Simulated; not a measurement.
# How long does CCSD(T) take for CH5BrSi2?

CH5BrSi2 (SMILES BrC1[SiH2][SiH2]1) has 9 atoms, and is taken here as neutral and with spin multiplicity 1. A run at the CCSD(T)/def2-TZVPP level (233 basis functions) finished in 2.1 min, on 4 threads of an Arm Neoverse V1. Every run below took under five minutes.

Neighbour distances include: C–Br 1.93 Å, Si–Si 2.26 Å, Si–C 1.90 Å, Si–H 1.48 Å. Single points, run with an electronic-structure code. Each run used 4 threads of an Arm Neoverse V1.

| Method | Basis | Energy (hartree) | Correlation energy (hartree) | HOMO–LUMO gap (eV) | Dipole (D) | Wall time | Notes |
| --- | --- | --- | --- | --- | --- | --- | --- |
| LDA | def2-TZVPP (233 functions) | −3187.97095 | – | 3.90 | – | 1.4 s |  |
| revPBE-D4 | def2-TZVPP (233 functions) | −3193.90943 | – | 4.00 | – | 2.2 s |  |
| B97M-V | def2-TZVPP (233 functions) | −3193.63014 | – | 4.41 | – | 10 s |  |
| r²SCAN-D4 | def2-TZVPP (233 functions) | −3194.14660 | – | 4.37 | 1.85 | 6.0 s | also forces |
| HSE06-D4 | def2-TZVPP (233 functions) | −3193.64262 | – | 5.14 | – | 3.9 s |  |
| PBE0-D4 | def2-TZVPP (233 functions) | −3193.65437 | – | 5.91 | – | 3.6 s |  |
| r²SCANh-D4 | def2-TZVPP (233 functions) | −3194.14109 | – | 5.08 | – | 6.5 s |  |
| B2PLYP | def2-TZVPP (233 functions) | −3193.56968 | – | – | – | 6.0 s | 20 frozen orbitals |
| MP2 | def2-QZVPP (436 functions) | −3192.14151 | −1.03471 | – | – | 21 s | 20 frozen orbitals |
| RPA@PBE | def2-TZVPP (233 functions) | −3192.13933 | −1.16016 | – | – | 5.0 s | 20 frozen orbitals |
| CCSD(T) | def2-TZVPP (233 functions) | −3191.80142 | −0.76344 | – | – | 2.1 min | 20 frozen orbitals |

At the same numerical settings on the same kind of machine, B2PLYP/def2-TZVPP took about 4.3 times as long as LDA/def2-TZVPP, RPA@PBE/def2-TZVPP about 3.6 times and CCSD(T)/def2-TZVPP about 87 times. No ratio to LDA/def2-TZVPP is drawn for r²SCAN-D4/def2-TZVPP or MP2/def2-QZVPP, since the runs differ in settings.

The CCSD(T)/def2-TZVPP run was launched with `dft run in.yaml --threads 4 --pin off --events-out ev --progress --plain --max-ram 10444MiB`.

Times are wall-clock times, each measured once on a shared host, where other jobs can slow it. The program was a development build of December 2026, and later builds may differ in speed. Unless noted, its times include a search for a lower state from other starts. The results hold for the settings shown, and need not be converged.
